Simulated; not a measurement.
# LiH2O2 at 2 levels of theory: results, times and hardware

LiH2O2 has 5 atoms, and is taken here with a charge of +1 and with spin multiplicity 1. A run at the MP2/def2-TZVPD level took 2.8 s, on 1 thread of an Arm Neoverse V1. Every run below took under ten seconds.

Neighbour distances: O–O 1.43 Å, Li–O 2.08 Å, O–H 0.97 Å, Li–H 1.93 Å. Single point with forces, run with an electronic-structure code. Settings: def2-TZVPD. PBE0-D4 took 3.6 s on 1 thread of an Arm Neoverse N1. Result: energy −158.73356 hartree.

Another geometry was used too. Neighbour distances: O–O 1.46 Å, Li–O 2.07 Å, O–H 0.98 Å, Li–H 1.94 Å. Single point with forces, run with an electronic-structure code. Settings: def2-TZVPD. MP2 took 2.8 s on 1 thread of an Arm Neoverse V1. Result: energy −158.61312 hartree, correlation energy −0.52207 hartree.

The MP2 run was launched with `dft run input.yaml --threads 1 --pin off --max-ram 2560MiB --backend cpu --events-out ev --progress --plain --runs-dir out`.

Times are wall-clock times, each measured once on a host shared with other jobs, which makes it rough. The program was a development build of December 2026, and later builds may differ in speed. Unless noted, its times include a search for a lower state from other starts. Results belong to these settings; their convergence is not shown here.
